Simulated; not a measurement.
Zr32TiO64: results and run times by method

The system is a supercell of composition Zr32TiO64. A run at the HSE06 level (97 atoms, 1×1×1 k mesh) finished in 3.0 min, on 8 threads of an Arm Neoverse V2, building on an earlier run. Every run below took under five minutes.

Cell: 97 atoms, edges of 10.241, 10.241 and 10.568 Å, angles of 90°, 11.43 Å³ per atom. Single points with forces, computed with an electronic-structure code. Settings: a 1×1×1 k mesh; no spin polarisation. Each run used 8 threads of an Arm Neoverse V2.

Method  Basis                         Gap (eV)  Largest force (eV/Å)  Wall time  Notes
PBE     PAW (an earlier set), 420 eV  1.20      0.018                 6.9 s      started from an earlier run
r²SCAN  PAW (an earlier set), 500 eV  1.39      0.126                 19 s
HSE06   PAW (an earlier set), 420 eV  2.01      0.306                 3.0 min    started from an earlier run; also populations and analysis of states

No ratio to PBE is drawn for r²SCAN or HSE06, since the runs differ in settings. From PBE to HSE06 the gap goes from 1.20 to 2.01 eV.

The HSE06 run was launched with:
    dft run input.yaml --threads 8 --pin off --max-ram 19783MiB --backend cpu --events-out ev --progress --plain --runs-dir out

Times are wall-clock times, each measured once on a host shared with other jobs, which makes it rough. The times of the program are those of a development build of December 2026. Gaps lie between the cell's highest filled and lowest empty level on the k mesh. Results belong to these settings; their convergence is not shown here.
